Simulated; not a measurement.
# Timings for BeAl15N15: PBE, HSE06 and more

The system is a supercell of composition BeAl15N15 with a charge of +2 per cell. A run at the HSE06 level (31 atoms, 1×1×1 shifted k mesh) finished in 23 s, on one NVIDIA H100 GPU and 2 threads of an AMD EPYC 7R13 (Zen 3), building on an earlier run.

Cell: 31 atoms, edges of 6.260, 6.260 and 10.036 Å, angles of 90°, 90° and 120°, 10.99 Å³ per atom. Single points with forces, run with an electronic-structure code. Settings: a 1×1×1 shifted k mesh; no spin polarisation. Hardware for each run: one NVIDIA H100 GPU and 2 threads of an AMD EPYC 7R13 (Zen 3).

| Method | Basis | Gap (eV) | Largest force (eV/Å) | Wall time | Notes |
| --- | --- | --- | --- | --- | --- |
| PBE | PAW, 550 eV | 2.59 | 0.023 | 21 s |  |
| r²SCAN | PAW, 500 eV | 2.94 | 0.216 | 21 s |  |
| HSE06 | PAW, 420 eV | 3.72 | 0.263 | 23 s | started from an earlier run; also populations and analysis of states |

No ratio to PBE is drawn for r²SCAN or HSE06, since the runs differ in settings.

Times are wall-clock times, each measured once on a host shared with other jobs, which makes it rough. Other jobs may have used the GPU too. The times of the program are those of a development build of December 2026. Gaps lie between the cell's highest filled and lowest empty level on the k mesh. The 1×1×1 mesh is coarse, and a denser one would cost more. The results hold for the settings shown, and need not be converged.
